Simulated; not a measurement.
# How long does CCSD(T) take for C3H10AlNSi?

C3H10AlNSi (SMILES [AlH2][N]1CCC[SiH2]1) has 16 atoms, and is taken here as neutral and with spin multiplicity 1. A run at the CCSD(T)/def2-SVP level (142 basis functions) finished in 22 s, on 4 threads of an Arm Neoverse V1. Every run below took under a minute.

Neighbour distances include: Si–N 1.77 Å, Si–C 1.90 Å, Al–N 1.79 Å, C–N 1.48 Å. Single points, run with an electronic-structure code. Each run used 4 threads of an Arm Neoverse V1.

| Method | Basis | Energy (hartree) | Correlation energy (hartree) | Wall time | Notes |
| --- | --- | --- | --- | --- | --- |
| MP2 | def2-TZVPP (348 functions) | −705.78201 | −0.92788 | 9.9 s | 14 frozen orbitals |
| CCSD(T) | def2-SVP (142 functions) | −705.32548 | −0.85078 | 22 s | 14 frozen orbitals |

No cost ratio is given, since the runs differ in settings.

Another geometry was used too. Neighbour distances include: Si–N 1.75 Å, Si–C 1.91 Å, Al–N 1.80 Å, C–N 1.47 Å. Single point, computed with an electronic-structure code. Settings: def2-SVP (142 functions); no search from other starts. r²SCAN-D4 took 2.5 s on 4 threads of an Arm Neoverse V1. Result: energy −706.58050 hartree.

The CCSD(T)/def2-SVP run was launched with `dft run input.yaml --threads 4 --pin off --max-ram 7830MiB --events-out events.jsonl --progress --plain --runs-dir runs`.

Each time is the wall time of a single run on a host shared with other jobs, which makes it rough. The times of the program are those of a development build of December 2026. Unless noted, its times include a search for a lower state from other starts. The results hold for the settings shown, and need not be converged.
